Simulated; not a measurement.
# How long does r²SCAN take for C6H15F3GaP?

C6H15F3GaP has 26 atoms, and is taken here with a charge of +1 and with spin multiplicity 2. A run at the r²SCAN/aug-cc-pVDZ level (405 basis functions) finished in 12 s, on one NVIDIA H100 GPU and 11 threads of an AMD EPYC 7R13 (Zen 3). Every run below took under a minute.

Neighbour distances include: Ga–P 2.40 Å, Ga–F 1.77 Å, C–P 1.82 Å, C–C 1.52 Å. Single points, computed with an electronic-structure code.
- SVWN5 (def2-SVP, 251 functions; unrestricted; also forces): 4.8 s on 11 threads of an AMD EPYC 7R13 (Zen 3); energy −2794.05693 hartree
- r²SCAN (aug-cc-pVDZ, 405 functions; restricted open-shell): 12 s on one NVIDIA H100 GPU and 11 threads of an AMD EPYC 7R13 (Zen 3); energy −2802.94835 hartree

No cost ratio is given, since the runs differ in hardware and settings.

The r²SCAN/aug-cc-pVDZ run was launched with `dft run in.yaml --threads 11 --pin off --events-out ev --progress --plain --max-ram 174080MiB --backend cuda --devices 0, --max-vram 75GiB`.

Times are wall-clock times, each measured once on a host shared with other jobs, which makes it rough. The times of the program are those of a development build of December 2026. Unless noted, its times include a search for a lower state from other starts. The results hold for the settings shown, and need not be converged.
